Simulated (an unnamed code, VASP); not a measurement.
# How long does r²SCAN take for InAsN2?

The system is a crystal of composition InAsN2. A relaxation of cell and atoms at the r²SCAN+rVV10 level (8 atoms, 8×8×8 k mesh) finished in 95 min in VASP, with 1 MPI rank on an Intel Xeon.

Starting cell: 8 atoms, space group I4_1/amd, edges of 5.625 Å, angles of 131.5°, 131.5° and 70.9°, 12.20 Å³ per atom. Relaxation of cell and atoms, run with VASP 6.6.1. Settings: plane waves to 660 eV with PAW (As, In_d, N); an 8×8×8 k mesh; no spin polarisation. r²SCAN+rVV10 took 95 min with 1 MPI rank on an Intel Xeon. Result: relaxed volume 12.29 Å³/atom, gap 0.10 eV.

The time of r²SCAN+rVV10 includes a first relaxation with PBE, which took 20 min.

Starting cell: 8 atoms, space group P1, edges of 5.567, 5.675 and 5.602 Å, angles of 132.5°, 131.7° and 71.1°, 11.86 Å³ per atom. Relaxation of cell and atoms, run with the unnamed code. Settings: plane waves to 420 eV with PAW; a 6×6×6 k mesh; no spin polarisation; PBEsol. Result: relaxed volume 13.02 Å³/atom, gap 0.25 eV.

Each step of the r²SCAN+rVV10 run was launched with `mpirun -np 1 vasp_std > vasp.out`.

Each time is the wall time of a single run on a shared host, where other jobs can slow it. Gaps are read on the k mesh, which can miss the band edges. The results hold for the settings shown, and need not be converged.
